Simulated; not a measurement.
# C3H2FO: results and run times by method

C3H2FO (SMILES [CH+]=C=C(O)F) has 7 atoms, and is taken here with a charge of +1 and with spin multiplicity 1. A run at the r²SCAN-D4/def2-SVP level (80 basis functions) took 3.0 s, on 1 thread of an Intel Xeon at 2.5 GHz (Skylake/Cascade Lake). Every run below took under ten seconds.

Neighbour distances include: C–F 1.29 Å, C–O 1.25 Å, C–C 1.21 to 1.40 Å, O–H 0.98 Å. Single points, run with an electronic-structure code. Hardware for each run: 1 thread of an Intel Xeon at 2.5 GHz (Skylake/Cascade Lake).
- r²SCAN-D4 (def2-SVP, 80 functions; no search from other starts): 3.0 s; energy −289.82662 hartree
- HF (STO-3G, 27 functions): 0.39 s; energy −284.91931 hartree

No cost ratio is given, since the runs differ in settings.

The r²SCAN-D4/def2-SVP run was launched with `dft run input.yaml --threads 1 --pin off --max-ram 2610MiB --events-out events.jsonl --progress --plain --runs-dir runs`.

Each time is the wall time of a single run on a host shared with other jobs, which makes it rough. The times of the program are those of a development build of December 2026. Unless noted, its times include a search for a lower state from other starts. The results hold for the settings shown, and need not be converged.
